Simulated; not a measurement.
The cost of calculations on BaAl2Si2O8

The system is a crystal of composition BaAl2Si2O8. A run at the r²SCAN level (13 atoms, 5×5×3 k mesh) needed 32 s, on 1 thread of an Arm Neoverse V1.

Cell: 13 atoms, space group P-3, edges of 5.345, 5.345 and 7.963 Å, angles of 90°, 90° and 120°, 15.16 Å³ per atom. Single points with forces and stress, computed with an electronic-structure code. Settings: no spin polarisation.

Method  Basis        k mesh  Gap (eV)  Pressure (GPa)  Largest force (eV/Å)  Wall time  Hardware                                                Notes
PBE     PAW, 420 eV  6×6×2   4.92      −0.4            0.049                 28 s       1 thread, Intel Xeon at 2.5 GHz (Skylake/Cascade Lake)
r²SCAN  PAW, 500 eV  5×5×3   5.50      −4.3            0.369                 32 s       1 thread, Arm Neoverse V1                               also populations, fields on a grid and field gradients

No ratio is drawn from the two times, since the runs differ in hardware and settings.

The r²SCAN run was launched with:
    dft run input.yaml --threads 1 --pin off --max-ram 2560MiB --backend cpu --events-out ev --progress --plain --runs-dir out

Times are wall-clock times, each measured once on a host shared with other jobs, which makes it rough. The program was a development build of December 2026, and later builds may differ in speed. Gaps are read on the k mesh, which can miss the band edges. The results hold for the settings shown, and need not be converged.
